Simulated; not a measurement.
# Timings for Sn24BiO47: PBEsol and HSE06

The system is a supercell of composition Sn24BiO47 with a charge of −1 per cell. A run at the HSE06 level (72 atoms, 1×1×1 shifted k mesh) took 9.2 min, on 7 threads of an Arm Neoverse V2. Every run below took under ten minutes.

Starting cell: 72 atoms, edges of 9.538, 9.538 and 9.636 Å, angles of 90°, 12.18 Å³ per atom. Relaxation of the atoms, run with an electronic-structure code. Further output: populations. Settings: plane waves to 420 eV with PAW; a 1×1×1 shifted k mesh; no spin polarisation; symmetry off. PBEsol took 6.1 min on 7 threads of an Arm Neoverse V2. Result: gap 0.61 eV.

Cell: 72 atoms, edges of 9.538, 9.538 and 9.636 Å, angles of 90°, 12.18 Å³ per atom. Its atoms' positions may differ from those above. Single point with forces, populations and analysis of states, run with an electronic-structure code. Settings: plane waves to 420 eV with PAW; a 1×1×1 shifted k mesh; no spin polarisation; symmetry off. HSE06 took 9.2 min on 7 threads of an Arm Neoverse V2. Result: gap 1.27 eV, largest force 0.799 eV/Å.

The forces show that the atoms are well away from equilibrium.

The HSE06 run was launched with `dft run in.yaml --threads 7 --pin off --max-ram 26600MiB --runs-dir r --events-out ev --progress --plain`.

Times are wall-clock times, each measured once on a host shared with other jobs, which makes it rough. The times of the program are those of a development build of December 2026. Gaps lie between the cell's highest filled and lowest empty level on the k mesh. The results hold for the settings shown, and need not be converged.
